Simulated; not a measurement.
C4H5BN2O: results and run times by method

C4H5BN2O (SMILES Bn1cncc1C=O) has 13 atoms, and is taken here as neutral and with spin multiplicity 1. A run at the CCSD(T)/def2-SVP level (137 basis functions) took 16 s, on 2 threads of an Intel Xeon 6975P-C (Granite Rapids).

Neighbour distances include: C–O 1.21 Å, C–N 1.30 to 1.40 Å, C–C 1.38 to 1.46 Å, B–N 1.44 Å. Single points, computed with an electronic-structure code. Each one ran with 2 threads of an Intel Xeon 6975P-C (Granite Rapids).

Method   Basis                       Energy (hartree)  Correlation energy (hartree)  Wall time  Notes
MP2      def2-TZVPP (318 functions)  −364.31351        −1.34125                      9.6 s      8 frozen orbitals
CCSD(T)  def2-SVP (137 functions)    −363.73760        −1.17847                      16 s       8 frozen orbitals

No cost ratio is given, since the runs differ in settings.

Another geometry was used too. Neighbour distances include: C–O 1.21 Å, C–N 1.30 to 1.40 Å, C–C 1.38 to 1.45 Å, B–N 1.42 Å. Single point, computed with an electronic-structure code. Settings: def2-SVP (137 functions); no search from other starts. r²SCAN-D4 took 1.5 s on 2 threads of an Intel Xeon 6975P-C (Granite Rapids). Result: energy −364.53460 hartree, HOMO–LUMO gap 3.05 eV.

The CCSD(T)/def2-SVP run was launched with:
    dft run input.yaml --threads 2 --pin off --max-ram 5220MiB --events-out events.jsonl --progress --plain --runs-dir runs

Times are wall-clock times, each measured once on a shared host, where other jobs can slow it. The program was a development build of December 2026, and later builds may differ in speed. Unless noted, its times include a search for a lower state from other starts. Results belong to these settings; their convergence is not shown here.
